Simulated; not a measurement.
# Timings for C2H7NOSn: LDA, CCSD(T) and more

C2H7NOSn (SMILES N=C(O)[CH2][SnH3]) has 12 atoms, and is taken here as neutral and with spin multiplicity 1. A run at the CCSD(T)/def2-TZVPP level (272 basis functions) took 4.0 min, on 4 threads of an Intel Xeon Platinum 8175M (Skylake).

Neighbour distances include: Sn–C 2.17 Å, C–O 1.35 Å, C–N 1.27 Å, C–C 1.48 Å. Single points, run with an electronic-structure code. Settings: core potential. Each run used 4 threads of an Intel Xeon Platinum 8175M (Skylake).

| Method | Basis | Energy (hartree) | Correlation energy (hartree) | HOMO–LUMO gap (eV) | Dipole (D) | Wall time | Notes |
| --- | --- | --- | --- | --- | --- | --- | --- |
| LDA | def2-TZVPP (272 functions) | −422.69309 | – | 5.19 | – | 1.8 s |  |
| BLYP-D4 | def2-TZVPP (272 functions) | −424.65573 | – | 5.23 | – | 2.7 s |  |
| B97M-V | def2-TZVPP (272 functions) | −424.74008 | – | 5.86 | – | 9.5 s |  |
| r²SCAN-D4 | def2-TZVPP (272 functions) | −424.73115 | – | 5.85 | 1.49 | 5.5 s | also forces |
| HSE06-D4 | def2-TZVPP (272 functions) | −424.52256 | – | 6.70 | – | 4.2 s |  |
| LC-ωPBE | def2-TZVPP (272 functions) | −424.67144 | – | 12.11 | – | 3.6 s |  |
| PBE0-D4 | def2-TZVPP (272 functions) | −424.53590 | – | 7.46 | – | 3.7 s |  |
| PBE-QIDH | def2-TZVPP (272 functions) | −424.30170 | – | – | – | 8.0 s | 8 frozen orbitals |
| MP2 | def2-QZVPP (520 functions) | −423.92427 | −1.37741 | – | – | 30 s | 8 frozen orbitals |
| RPA@PBE | def2-TZVPP (272 functions) | −424.19530 | −1.72681 | – | – | 9.0 s | 8 frozen orbitals |
| CCSD(T) | def2-TZVPP (272 functions) | −423.71626 | −1.18073 | – | – | 4.0 min | 8 frozen orbitals |

With matching settings and hardware, PBE-QIDH/def2-TZVPP took about 4.6 times as long as LDA/def2-TZVPP, RPA@PBE/def2-TZVPP about 5.1 times and CCSD(T)/def2-TZVPP about 140 times. No ratio to LDA/def2-TZVPP is drawn for r²SCAN-D4/def2-TZVPP or MP2/def2-QZVPP, since the runs differ in settings.

The CCSD(T)/def2-TZVPP run was launched with `dft run in.yaml --threads 4 --pin off --events-out ev --progress --plain --max-ram 10444MiB`.

Times are wall-clock times, each measured once on a shared host, where other jobs can slow it. The program was a development build of December 2026, and later builds may differ in speed. Unless noted, its times include a search for a lower state from other starts. The results hold for the settings shown, and need not be converged.
